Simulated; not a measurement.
# The cost of calculations on Cu5Te

Cu5Te has 6 atoms, and is taken here with a charge of −1 and with spin multiplicity 1. A run at the PBE0-D4/def2-TZVPD level (299 basis functions) finished in 24 s, on 4 threads of an Arm Neoverse V1.

Neighbour distances: Cu–Te 2.52 to 2.58 Å, Cu–Cu 2.35 to 2.49 Å. Single points, run with an electronic-structure code. Settings: def2-TZVPD (299 functions); no search from other starts; core potential. Each run used 4 threads of an Arm Neoverse V1.
- PBE-D4 (started from an earlier run): 11 s; energy −8469.73106 hartree, HOMO–LUMO gap 0.48 eV
- B97M-V (started from an earlier run): 38 s; energy −8469.20664 hartree, HOMO–LUMO gap 0.45 eV
- PBE0-D4: 24 s; energy −8469.68646 hartree, HOMO–LUMO gap 1.60 eV

No ratio to PBE-D4 is drawn for B97M-V or PBE0-D4, because of different settings or a start from an earlier run.

The PBE0-D4 run was launched with `dft run in.yaml --threads 4 --pin off --events-out ev --progress --plain --max-ram 4787MiB`.

Times are wall-clock times, each measured once on a shared host, where other jobs can slow it. The times of the program are those of a development build of December 2026. The results hold for the settings shown, and need not be converged.
